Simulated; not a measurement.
# AlSiPH2F: results and run times by method

AlSiPH2F has 6 atoms, and is taken here with a charge of +1 and with spin multiplicity 1. A run at the r²SCAN-D4/def2-SVP level (78 basis functions) finished in 4.2 s, on 1 thread of an AMD EPYC (Zen 3).

Neighbour distances include: Si–P 2.20 Å, Al–P 2.42 Å, Al–Si 2.86 Å, Al–F 1.64 Å. Single points, run with an electronic-structure code. Each run used 1 thread of an AMD EPYC (Zen 3).
- r²SCAN-D4 (def2-SVP, 78 functions; no search from other starts): 4.2 s; energy −973.58112 hartree, HOMO–LUMO gap 2.42 eV
- HF (STO-3G, 34 functions): 0.59 s; energy −960.56272 hartree

No cost ratio is given, since the runs differ in settings.

The r²SCAN-D4/def2-SVP run was launched with `dft run input.yaml --threads 1 --pin off --max-ram 2610MiB --events-out events.jsonl --progress --plain --runs-dir runs`.

Times are wall-clock times, each measured once on a host shared with other jobs, which makes it rough. The times of the program are those of a development build of December 2026. Unless noted, its times include a search for a lower state from other starts. Results belong to these settings; their convergence is not shown here.
